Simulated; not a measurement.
# Timings for SrAl2Si2O8: PBE and r²SCAN

The system is a periodic cell of composition SrAl2Si2O8. A run at the r²SCAN level (52 atoms, 3×3×3 k mesh) needed 7.2 min, on 1 thread of an Arm Neoverse V1.

Cell: 52 atoms, space group C2/c, edges of 9.320, 9.320 and 8.441 Å, angles of 97°, 97° and 89.6°, 13.89 Å³ per atom. Single points with forces, stress, populations and field gradients, computed with an electronic-structure code. Settings: a 3×3×3 k mesh; no spin polarisation. Each run used 1 thread of an Arm Neoverse V1.

| Method | Basis | Gap (eV) | Pressure (GPa) | Largest force (eV/Å) | Wall time |
| --- | --- | --- | --- | --- | --- |
| PBE | PAW, 420 eV | 4.69 | −0.1 | 0.268 | 4.2 min |
| r²SCAN | PAW, 500 eV | 5.28 | −4.5 | 0.499 | 7.2 min |

No ratio is drawn from the two times, since the runs differ in settings.

The r²SCAN run was launched with `dft run input.yaml --threads 1 --pin off --max-ram 3072MiB --backend cpu --events-out ev --progress --plain --runs-dir out`.

Times are wall-clock times, each measured once on a shared host, where other jobs can slow it. The times of the program are those of a development build of December 2026. Gaps are read on the k mesh, which can miss the band edges. Results belong to these settings; their convergence is not shown here.
